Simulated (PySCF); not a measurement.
Timings for C7H4FNO: OPBE and PBE0

C7H4FNO (SMILES Fc1cccc2cnoc12) has 14 atoms, and is taken here as neutral and with spin multiplicity 1. A TDDFT calculation at the PBE0/def2-SVPD level (238 basis functions) took 21 s in PySCF, on 1 thread of an AMD EPYC 9R45 (Zen 5). Every run below took under a minute.

Neighbour distances include: C–F 1.34 Å, N–O 1.36 Å, C–O 1.34 Å, C–N 1.29 Å. TDDFT calculations with polarisability, run with PySCF 2.14.0 (with in-house routines). Settings: density fitting.

Method  Basis                      Lowest singlet excitation (eV)  HOMO–LUMO gap (eV)  Wall time  Hardware                         Notes
OPBE    3-21G (98 functions)       4.80                            4.13                21 s       1 thread, Arm Neoverse N1        1 singlet and 5 triplets
PBE0    def2-SVPD (238 functions)  4.99                            5.84                21 s       1 thread, AMD EPYC 9R45 (Zen 5)  6 singlets and 2 triplets

No ratio is drawn from the two times, since the runs differ in hardware and settings.

Each time is the wall time of a single run on a host shared with other jobs, which makes it rough. The results hold for the settings shown, and need not be converged.
